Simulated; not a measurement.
# Timings for Sn2F: PBE, CCSD(T) and more

Sn2F has 3 atoms, and is taken here with a charge of +1 and with spin multiplicity 1. A run at the CCSD(T)/def2-TZVPP level (131 basis functions) needed 10 s, on 4 threads of an Arm Neoverse V2, building on an earlier run.

Neighbour distances: Sn–Sn 2.97 Å, Sn–F 2.15 Å. Single points, run with an electronic-structure code. Settings: no search from other starts; core potential; started from an earlier run. Hardware for each run: 4 threads of an Arm Neoverse V2.

| Method | Basis | Energy (hartree) | Correlation energy (hartree) | HOMO–LUMO gap (eV) | Wall time | Notes |
| --- | --- | --- | --- | --- | --- | --- |
| PBE-D4 | def2-TZVP (131 functions) | −528.19637 | – | 0.35 | 0.80 s |  |
| r²SCAN-D4 | def2-TZVP (131 functions) | −528.39619 | – | 0.62 | 1.9 s |  |
| CAM-B3LYP-D4 | def2-TZVP (131 functions) | −528.22509 | – | 3.91 | 1.6 s |  |
| r²SCAN0-D4 | def2-TZVP (131 functions) | −528.31921 | – | 2.05 | 2.3 s |  |
| ωB97X-V | def2-TZVP (131 functions) | −528.19683 | – | 5.79 | 3.0 s |  |
| B2PLYP | def2-TZVP (131 functions) | −527.81722 | – | – | 2.2 s | 9 frozen orbitals |
| MP2 | def2-TZVP (131 functions) | −526.82408 | −0.82759 | – | 1.3 s | 9 frozen orbitals |
| RPA@PBE | def2-TZVP (131 functions) | −527.10902 | −1.16431 | – | 3.7 s | 9 frozen orbitals |
| CCSD(T) | def2-TZVPP (131 functions) | −526.83687 | −0.84037 | – | 10 s | 9 frozen orbitals |

No ratio to PBE-D4/def2-TZVP is drawn for the higher levels, because of different settings or a start from an earlier run.

The CCSD(T)/def2-TZVPP run was launched with `dft run in.yaml --threads 4 --pin off --events-out ev --progress --plain --max-ram 3916MiB`.

Each time is the wall time of a single run on a host shared with other jobs, which makes it rough. The times of the program are those of a development build of December 2026. Results belong to these settings; their convergence is not shown here.
